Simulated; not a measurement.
# GeSiH6Cl at 12 levels of theory: results, times and hardware

GeSiH6Cl has 9 atoms, and is taken here as neutral and with spin multiplicity 2. A run at the CCSD(T)/def2-TZVPP level (216 basis functions) took 2.8 min, on 8 threads of an Arm Neoverse V2. Every run below took under five minutes.

Neighbour distances: Ge–Cl 2.37 Å, Si–Cl 2.47 Å, Ge–H 1.53 Å, Si–H 1.48 Å. The geometry comes from a search for a transition state. Single points, run with an electronic-structure code. Settings: unrestricted. Each run used 8 threads of an Arm Neoverse V2.

| Method | Basis | Energy (hartree) | Correlation energy (hartree) | Wall time | Notes |
| --- | --- | --- | --- | --- | --- |
| LDA | def2-TZVPP (216 functions) | −2824.40465 | – | 1.2 s |  |
| PBE-D4 | def2-TZVPP (216 functions) | −2829.61559 | – | 1.9 s |  |
| B97M-V | def2-TZVPP (216 functions) | −2829.69331 | – | 6.5 s |  |
| r²SCAN-D4 | def2-TZVPP (216 functions) | −2830.20795 | – | 4.1 s |  |
| HF | STO-3G (42 functions) | −2795.37319 | – | 0.20 s |  |
| B3LYP-D4 | def2-TZVPP (216 functions) | −2830.37685 | – | 2.6 s |  |
| PBE0-D4 | def2-TZVPP (216 functions) | −2829.73594 | – | 2.8 s |  |
| ωB97M-V | def2-TZVPP (216 functions) | −2830.08097 | – | 7.5 s |  |
| B2PLYP | def2-TZVPP (216 functions) | −2829.64173 | – | 3.6 s | 19 frozen orbitals |
| MP2 | def2-QZVPP (409 functions) | −2828.20742 | −0.88542 | 12 s | 19 frozen orbitals |
| RPA@PBE | def2-TZVPP (216 functions) | −2828.24063 | −1.04618 | 2.8 s | 19 frozen orbitals |
| CCSD(T) | def2-TZVPP (216 functions) | −2827.92609 | −0.66956 | 2.8 min | 19 frozen orbitals |

No ratio to PBE-D4/def2-TZVPP is drawn for the higher levels, because of different settings or searches for a lower state.

The CCSD(T)/def2-TZVPP run was launched with `dft run in.yaml --threads 8 --pin off --events-out ev --progress --plain --max-ram 19148MiB`.

Times are wall-clock times, each measured once on a shared host, where other jobs can slow it. The program was a development build of December 2026, and later builds may differ in speed. Unless noted, its times include a search for a lower state from other starts. Results belong to these settings; their convergence is not shown here.
